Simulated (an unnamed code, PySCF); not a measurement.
# C4H7BO2Si: results and run times by method

C4H7BO2Si (SMILES C=CC#CB(O)O[SiH3]) has 15 atoms, and is taken here as neutral and with spin multiplicity 1. A run at the CCSD(T)/def2-SVP level (151 basis functions) finished in 42 s in the unnamed code, on 4 threads of an Arm Neoverse V1.

Neighbour distances include: Si–O 1.68 Å, B–O 1.36 to 1.37 Å, C–C 1.22 to 1.42 Å, B–C 1.54 Å. Single points, run with the unnamed code. Each one ran with 4 threads of an Arm Neoverse V1.

| Method | Basis | Energy (hartree) | Correlation energy (hartree) | Wall time | Notes |
| --- | --- | --- | --- | --- | --- |
| MP2 | def2-TZVPP (357 functions) | −620.43046 | −1.30129 | 11 s | 12 frozen orbitals |
| CCSD(T) | def2-SVP (151 functions) | −619.78843 | −1.14909 | 42 s | 12 frozen orbitals |

No cost ratio is given, since the runs differ in settings.

Another geometry was used too. Neighbour distances include: Si–O 1.61 Å, B–O 1.35 Å, C–C 1.21 to 1.41 Å, B–C 1.53 Å. NMR calculation with field gradients, computed with PySCF 2.14.0 (with in-house routines). Settings: pcSseg-1 (178 functions); density fitting; PBE0. Result: mean C shielding 69.1 ppm, mean H shielding 26.26 ppm, HOMO–LUMO gap 5.80 eV.

Neighbour distances include: Si–O 1.61 Å, B–O 1.35 Å, C–C 1.21 to 1.41 Å, B–C 1.53 Å. Single point, run with the unnamed code. Settings: def2-SVP (151 functions); no search from other starts. r²SCAN-D4 took 1.8 s on 4 threads of an Arm Neoverse V1. Result: energy −620.93817 hartree.

The CCSD(T)/def2-SVP run was launched with `dft run input.yaml --threads 4 --pin off --max-ram 7830MiB --events-out events.jsonl --progress --plain --runs-dir runs`.

Each time is the wall time of a single run on a shared host, where other jobs can slow it. The times of the unnamed code are those of a development build of December 2026. Unless noted, its times include a search for a lower state from other starts. The results hold for the settings shown, and need not be converged.
